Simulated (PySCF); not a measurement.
# What KT3 and PBE0 cost for C7H9P

C7H9P (SMILES C=Cc1c[pH]c(C)c1) has 17 atoms, and is taken here as neutral and with spin multiplicity 1. An NMR calculation at the PBE0/pcSseg-1 level (188 basis functions) needed 21 s in PySCF, on 1 thread of an Arm Neoverse V2. Every run below took under a minute.

Neighbour distances: C–P 1.80 to 1.82 Å, C–C 1.33 to 1.49 Å, P–H 1.40 Å, C–H 1.08 to 1.09 Å. NMR calculations, run with PySCF 2.14.0 (with in-house routines). Settings: density fitting. Each run used 1 thread of an Arm Neoverse V2.

| Method | Basis | Mean C shielding (ppm) | Mean H shielding (ppm) | HOMO–LUMO gap (eV) | Wall time | Notes |
| --- | --- | --- | --- | --- | --- | --- |
| KT3 | def2-SVP (161 functions) | 83.6 | 27.27 | 3.26 | 24 s |  |
| CAM-B3LYP | pcSseg-0 (94 functions) | 63.1 | 28.21 | 7.49 | 10 s | continuum solvent, water |
| PBE0 | pcSseg-1 (188 functions) | 61.4 | 26.78 | 5.02 | 21 s | also field gradients |

No ratio to KT3/def2-SVP is drawn for CAM-B3LYP/pcSseg-0 or PBE0/pcSseg-1, since the runs differ in settings.

Each time is the wall time of a single run on a shared host, where other jobs can slow it. Results belong to these settings; their convergence is not shown here.
